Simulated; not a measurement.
# How long does CCSD(T) take for C6H17NO3Zr?

C6H17NO3Zr has 28 atoms, and is taken here as neutral and with spin multiplicity 1. A run at the CCSD(T)/def2-TZVPP level (604 basis functions) finished in 94 s, on one NVIDIA H100 GPU and 11 threads of an AMD EPYC 7R13 (Zen 3). Every run below took under five minutes.

Neighbour distances include: Zr–O 1.93 Å, Zr–N 2.06 Å, Zr–C 3.09 to 3.12 Å, C–O 1.38 to 1.39 Å. Single points, computed with an electronic-structure code. Settings: core potential. Each run used one NVIDIA H100 GPU and 11 threads of an AMD EPYC 7R13 (Zen 3).

| Method | Basis | Energy (hartree) | Correlation energy (hartree) | HOMO–LUMO gap (eV) | Dipole (D) | Wall time | Notes |
| --- | --- | --- | --- | --- | --- | --- | --- |
| BLYP-D4 | def2-TZVPP (604 functions) | −566.59085 | – | 4.08 | – | 2.4 s |  |
| revPBE-D4 | def2-TZVPP (604 functions) | −566.69551 | – | 4.12 | – | 2.7 s |  |
| B97M-V | def2-TZVPP (604 functions) | −566.70030 | – | 4.53 | – | 3.4 s |  |
| r²SCAN-D4 | def2-TZVPP (604 functions) | −566.50117 | – | 4.59 | 0.40 | 3.0 s | also forces |
| HSE06-D4 | def2-TZVPP (604 functions) | −566.13384 | – | 5.33 | – | 2.7 s |  |
| PBE0-D4 | def2-TZVPP (604 functions) | −566.16431 | – | 6.06 | – | 2.5 s |  |
| r²SCAN0-D4 | def2-TZVPP (604 functions) | −566.39702 | – | 6.56 | – | 3.0 s |  |
| PBE-QIDH | def2-TZVPP (604 functions) | −566.02070 | – | – | – | 3.7 s | 10 frozen orbitals |
| MP2 | def2-QZVPP (1161 functions) | −565.63478 | −2.52514 | – | – | 6.5 s | 10 frozen orbitals |
| RPA@PBE | def2-TZVPP (604 functions) | −566.66556 | −3.73269 | – | – | 4.6 s | 10 frozen orbitals |
| CCSD(T) | def2-TZVPP (604 functions) | −565.58569 | −2.50506 | – | – | 94 s | 10 frozen orbitals |

No ratio to BLYP-D4/def2-TZVPP is drawn for the higher levels, because of different settings or a GPU on a shared host.

The CCSD(T)/def2-TZVPP run was launched with `dft run in.yaml --threads 11 --pin off --events-out ev --progress --plain --max-ram 174080MiB --backend cuda --devices 0, --max-vram 75GiB`.

Times are wall-clock times, each measured once on a shared host, where other jobs can slow it. The times of the program are those of a development build of December 2026. Unless noted, its times include a search for a lower state from other starts. Results belong to these settings; their convergence is not shown here.
